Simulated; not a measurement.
# C2H4HfO3 at 2 levels of theory: results, times and hardware

C2H4HfO3 has 10 atoms, and is taken here with a charge of +1 and with spin multiplicity 2. A run at the B3LYP-D4/def2-SVPD level (176 basis functions) took 2.9 min, on 4 threads of an Arm Neoverse V2. Every run below took under five minutes.

Neighbour distances include: Hf–O 1.92 Å, Hf–C 2.21 Å, C–C 1.21 Å, O–H 0.95 Å. Single points, run with an electronic-structure code. Settings: unrestricted. Each run used 4 threads of an Arm Neoverse V2.

| Method | Basis | Energy (hartree) | Wall time | Notes |
| --- | --- | --- | --- | --- |
| SVWN5 | x2c-TZVPPall (308 functions) | −15372.61484 | 1.7 min |  |
| B3LYP-D4 | def2-SVPD (176 functions) | −351.91606 | 2.9 min | core potential; also forces |

No ratio is drawn from the two times, since the runs differ in settings.

The B3LYP-D4/def2-SVPD run was launched with `dft run in.yaml --threads 4 --pin off --events-out ev --progress --plain --max-ram 11315MiB`.

Each time is the wall time of a single run on a host shared with other jobs, which makes it rough. The times of the program are those of a development build of December 2026. Unless noted, its times include a search for a lower state from other starts. The results hold for the settings shown, and need not be converged.
